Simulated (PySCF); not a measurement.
# Timings for C5H6OS: WP04 and PBE0

C5H6OS (SMILES O=CC1CC=CS1) has 13 atoms, and is taken here as neutral and with spin multiplicity 1. An NMR calculation at the PBE0/pcSseg-1 level (156 basis functions) needed 13 s in PySCF, on 1 thread of an Arm Neoverse V2. Every run below took under a minute.

Neighbour distances: C–S 1.75 to 1.85 Å, C–O 1.20 Å, C–C 1.32 to 1.53 Å, C–H 1.07 to 1.11 Å. NMR calculations with field gradients, computed with PySCF 2.14.0 (with in-house routines). Settings: pcSseg-1 (156 functions); density fitting. Each run used 1 thread of an Arm Neoverse V2.

| Method | Mean C shielding (ppm) | Mean H shielding (ppm) | HOMO–LUMO gap (eV) | Wall time | Notes |
| --- | --- | --- | --- | --- | --- |
| PBE0 | 78.6 | 26.52 | 5.35 | 13 s |  |
| WP04 | 64.5 | 26.87 | 4.22 | 15 s | continuum solvent, benzene; also a triplet excitation |

No cost ratio is given, since the runs differ in settings.

Each time is the wall time of a single run on a host shared with other jobs, which makes it rough. Results belong to these settings; their convergence is not shown here.
